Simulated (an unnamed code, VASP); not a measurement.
# Timings for CdSn26Te: HSE06 and more

The system is an interface cell of composition CdSn26Te. A run at the HSE06 level (28 atoms, 4×3×1 k mesh) took 65 s in the unnamed code, on one NVIDIA GB300 GPU and 8 threads of an Arm Neoverse V2.

Cell: 28 atoms, edges of 4.624, 6.540 and 32.446 Å, angles of 90°. Single points with forces, populations and analysis of states, run with the unnamed code. Settings: a 4×3×1 k mesh; no spin polarisation. Each run used one NVIDIA GB300 GPU and 8 threads of an Arm Neoverse V2.

| Method | Basis | Gap (eV) | Largest force (eV/Å) | Wall time |
| --- | --- | --- | --- | --- |
| r²SCAN | PAW, 500 eV | 0.02 | 0.097 | 5.6 s |
| HSE06 | PAW, 420 eV | 0.06 | 0.164 | 65 s |

No ratio is drawn from the two times, since the runs differ in settings.

The cell is the same as above. Single point with forces and stress, run with VASP 6.6.1. Settings: plane waves to 400 eV with PAW (Cd, Sn_d, Te); a 6×4×1 k mesh; no spin polarisation. PBEsol result: no gap, largest force 0.014 eV/Å.

The HSE06 run was launched with `dft run in.yaml --threads 8 --pin off --max-ram 76000MiB --runs-dir r --events-out ev --progress --plain --backend cuda --devices 0,`.

Times are wall-clock times, each measured once on a host shared with other jobs, which makes it rough. Other jobs may have used the GPU too. The unnamed code was a development build of December 2026, and later builds may differ in speed. Gaps lie between the cell's highest filled and lowest empty level on the k mesh. Results belong to these settings; their convergence is not shown here.
